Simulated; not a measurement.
# Timings for NaPd3: PBE and r²SCAN

The system is a crystal of composition NaPd3. A relaxation of cell and atoms at the r²SCAN level (4 atoms, 6×6×4 k mesh) finished in 29 s, on 1 thread of a virtual AMD Turin (Zen 5).

Starting cell: 4 atoms, space group P6/mmm, edges of 4.130, 4.130 and 4.359 Å, angles of 90°, 90° and 120°, 16.10 Å³ per atom. Relaxations of cell and atoms, computed with an electronic-structure code. Settings: a 6×6×4 k mesh; no spin polarisation.
- PBE (plane waves to 420 eV with PAW): 36 s on 1 thread of an Intel Xeon at 2.7 GHz; relaxed volume 23.10 Å³/atom, no gap
- r²SCAN (plane waves to 500 eV with PAW): 29 s on 1 thread of a virtual AMD Turin (Zen 5); relaxed volume 21.84 Å³/atom, no gap

No ratio is drawn from the two times, since the runs differ in hardware and settings.

The r²SCAN run was launched with `dft run input.yaml --threads 1 --pin off --max-ram 3072MiB --backend cpu --events-out ev --progress --plain --runs-dir out`.

Times are wall-clock times, each measured once on a shared host, where other jobs can slow it. The program was a development build of December 2026, and later builds may differ in speed. The results hold for the settings shown, and need not be converged.
